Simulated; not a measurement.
# Timings for Ga17C3As16H9: PBE, HSE06 and more

The system is a slab of composition Ga17C3As16H9. A run at the HSE06-D3(BJ) level (45 atoms, 2×2×1 k mesh) took 48 s, on one NVIDIA H100 GPU and 4 threads of an AMD EPYC 7R13 (Zen 3). Every run below took under a minute.

Cell: 45 atoms, edges of 7.995, 11.306 and 21.496 Å, angles of 90°. Single points, computed with an electronic-structure code. Settings: a 2×2×1 k mesh; no spin polarisation. Hardware for each run: one NVIDIA H100 GPU and 4 threads of an AMD EPYC 7R13 (Zen 3).
- PBE-D3(BJ) (plane waves to 420 eV with PAW; also forces): 2.8 s; gap 0.52 eV, largest force 3.063 eV/Å
- PBEsol (plane waves to 420 eV with PAW; also forces): 5.9 s; gap 0.49 eV, largest force 3.008 eV/Å
- r²SCAN+rVV10 (plane waves to 500 eV with PAW; also forces): 19 s; gap 0.72 eV, largest force 3.239 eV/Å
- HSE06-D3(BJ) (plane waves to 420 eV with PAW): 48 s; gap 1.13 eV

No ratio to PBE-D3(BJ) is drawn for r²SCAN+rVV10 or HSE06-D3(BJ), since the runs differ in settings. From PBE-D3(BJ) to HSE06-D3(BJ) the gap goes from 0.52 to 1.13 eV. The forces show that the atoms are well away from equilibrium.

Each time is the wall time of a single run on a shared host, where other jobs can slow it. Other jobs may have used the GPU too. The program was a development build of December 2026, and later builds may differ in speed. Gaps lie between the cell's highest filled and lowest empty level on the k mesh. The results hold for the settings shown, and need not be converged.
